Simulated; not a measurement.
# The cost of calculations on C6H14O2

C6H14O2 (SMILES CCC(CO)C(C)O) has 22 atoms, and is taken here as neutral and with spin multiplicity 1. A run at the PBE0-D4/def2-TZVP level (332 basis functions) finished in 6.9 s, on 2 threads of an Intel Xeon 6975P-C (Granite Rapids). Every run below took under ten seconds.

Neighbour distances: C–O 1.41 Å, C–C 1.53 to 1.55 Å, O–H 0.96 to 0.97 Å, C–H 1.09 to 1.10 Å. Single points, run with an electronic-structure code. Each run used 2 threads of an Intel Xeon 6975P-C (Granite Rapids).
- r²SCAN-D4 (def2-SVP, 182 functions; no search from other starts): 2.5 s; energy −386.99837 hartree, HOMO–LUMO gap 7.09 eV
- HF (STO-3G, 54 functions): 0.34 s; energy −380.27736 hartree

No ratio is drawn from the two times, since the runs differ in settings.

Another geometry was used too. Neighbour distances: C–O 1.41 to 1.42 Å, C–C 1.52 to 1.54 Å, O–H 0.96 to 0.97 Å, C–H 1.10 to 1.11 Å. Single point, computed with an electronic-structure code. Settings: def2-TZVP (332 functions). PBE0-D4 took 6.9 s on 2 threads of an Intel Xeon 6975P-C (Granite Rapids). Result: energy −387.22381 hartree.

The PBE0-D4/def2-TZVP run was launched with `dft run input.yaml --threads 2 --pin off --max-ram 5220MiB --events-out events.jsonl --progress --plain --runs-dir runs`.

Each time is the wall time of a single run on a host shared with other jobs, which makes it rough. The program was a development build of December 2026, and later builds may differ in speed. Unless noted, its times include a search for a lower state from other starts. The results hold for the settings shown, and need not be converged.
